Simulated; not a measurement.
# CO2S2 at 4 levels of theory: results, times and hardware

CO2S2 (SMILES O=c1oss1) has 5 atoms, and is taken here as neutral and with spin multiplicity 1. A run at the MP2/def2-TZVPP level (177 basis functions) needed 9.3 s, on 1 thread of an Arm Neoverse N1. Every run below took under a minute.

Neighbour distances: S–S 2.13 Å, S–O 1.77 Å, C–S 1.82 Å, C–O 1.20 to 1.36 Å. Single points, run with an electronic-structure code. Hardware for each run: 1 thread of an Arm Neoverse N1.

| Method | Basis | Energy (hartree) | Correlation energy (hartree) | HOMO–LUMO gap (eV) | Dipole (D) | Wall time | Notes |
| --- | --- | --- | --- | --- | --- | --- | --- |
| PBE0 | def2-TZVPD (209 functions) | −984.53430 | – | 4.15 | 2.86 | 22 s | also forces |
| MP2 | def2-TZVPP (177 functions) | −983.65641 | −0.95285 | – | – | 9.3 s | 13 frozen orbitals |
| CCSD(T) | def2-SVP (78 functions) | −982.98045 | −0.79732 | – | – | 4.8 s | 13 frozen orbitals |

No ratio to PBE0/def2-TZVPD is drawn for MP2/def2-TZVPP or CCSD(T)/def2-SVP, since the runs differ in settings.

Another geometry was used too. Neighbour distances: S–S 2.09 Å, S–O 1.70 Å, C–S 1.80 Å, C–O 1.18 to 1.33 Å. Single point, run with an electronic-structure code. Settings: def2-SVP (78 functions); no search from other starts. r²SCAN-D4 took 3.9 s on 1 thread of an Arm Neoverse N1. Result: energy −984.35728 hartree.

The MP2/def2-TZVPP run was launched with `dft run input.yaml --threads 1 --pin off --max-ram 2610MiB --events-out events.jsonl --progress --plain --runs-dir runs`.

Each time is the wall time of a single run on a shared host, where other jobs can slow it. The times of the program are those of a development build of December 2026. Unless noted, its times include a search for a lower state from other starts. Results belong to these settings; their convergence is not shown here.
